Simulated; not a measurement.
Timings for Sr2S3: PBE, MP2 and more

Sr2S3 has 5 atoms, and is taken here as neutral and with spin multiplicity 1. A run at the MP2/def2-TZVP level (177 basis functions) finished in 6.5 s, on 4 threads of an Arm Neoverse V1, building on an earlier run. Every run below took under a minute.

Neighbour distances: Sr–Sr 4.21 Å, Sr–S 2.67 to 2.82 Å. Single points, computed with an electronic-structure code. Settings: no search from other starts. Hardware for each run: 4 threads of an Arm Neoverse V1.

Method     Basis                      Energy (hartree)  Correlation energy (hartree)  HOMO–LUMO gap (eV)  Dipole (D)  Wall time  Notes
BLYP-D4    def2-TZVP (177 functions)  −1256.11360       –                             –                   –           2.7 s      core potential; started from an earlier run
PBE-D4     def2-TZVP (177 functions)  −1255.65929       –                             –                   13.00       3.2 s      core potential; started from an earlier run; also forces
r²SCAN-D4  def2-TZVP (177 functions)  −1256.10667       –                             –                   –           7.5 s      core potential; started from an earlier run
HF         STO-3G (71 functions)      −7377.61514       –                             3.11                –           0.85 s
B3LYP-D4   def2-TZVP (177 functions)  −1256.23024       –                             0.77                –           3.8 s      core potential; started from an earlier run
PBE0-D4    def2-TZVP (177 functions)  −1255.71067       –                             0.92                –           9.5 s      core potential; started from an earlier run
ωB97X-V    def2-TZVP (177 functions)  −1255.87939       –                             3.07                –           30 s       core potential; started from an earlier run
MP2        def2-TZVP (177 functions)  −1254.29532       −0.91385                      –                   –           6.5 s      15 frozen orbitals; core potential; started from an earlier run

No ratio to PBE-D4/def2-TZVP is drawn for the higher levels, since the runs differ in settings.

The MP2/def2-TZVP run was launched with:
    dft run in.yaml --threads 4 --pin off --events-out ev --progress --plain --max-ram 4787MiB

Each time is the wall time of a single run on a shared host, where other jobs can slow it. The times of the program are those of a development build of December 2026. The results hold for the settings shown, and need not be converged.
